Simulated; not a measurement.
# Timings for C2H3PSn: r²SCAN, CCSD(T) and more

C2H3PSn (SMILES C1[CH]2[Sn]#[P]12) has 7 atoms, and is taken here as neutral and with spin multiplicity 1. A run at the CCSD(T)/def2-SVP level (87 basis functions) took 8.7 s, on 1 thread of an Arm Neoverse V2. Every run below took under ten seconds.

Neighbour distances include: Sn–P 2.55 Å, Sn–C 2.20 Å, C–P 1.92 to 1.99 Å, C–C 1.47 Å. Single points, run with an electronic-structure code. Settings: core potential. Hardware for each run: 1 thread of an Arm Neoverse V2.

| Method | Basis | Energy (hartree) | Correlation energy (hartree) | Wall time | Notes |
| --- | --- | --- | --- | --- | --- |
| MP2 | def2-TZVPP (196 functions) | −632.34578 | −0.79590 | 8.1 s | 11 frozen orbitals |
| CCSD(T) | def2-SVP (87 functions) | −631.88091 | −0.54324 | 8.7 s | 11 frozen orbitals |

No ratio is drawn from the two times, since the runs differ in settings.

Another geometry was used too. Neighbour distances include: Sn–P 2.48 Å, Sn–C 2.20 Å, C–P 1.87 to 1.94 Å, C–C 1.47 Å. Single point, run with an electronic-structure code. Settings: def2-SVP (87 functions); no search from other starts; core potential. r²SCAN-D4 took 2.5 s on 1 thread of an Arm Neoverse V2. Result: energy −633.46500 hartree.

The CCSD(T)/def2-SVP run was launched with `dft run input.yaml --threads 1 --pin off --max-ram 2610MiB --events-out events.jsonl --progress --plain --runs-dir runs`.

Times are wall-clock times, each measured once on a shared host, where other jobs can slow it. The program was a development build of December 2026, and later builds may differ in speed. Unless noted, its times include a search for a lower state from other starts. The results hold for the settings shown, and need not be converged.
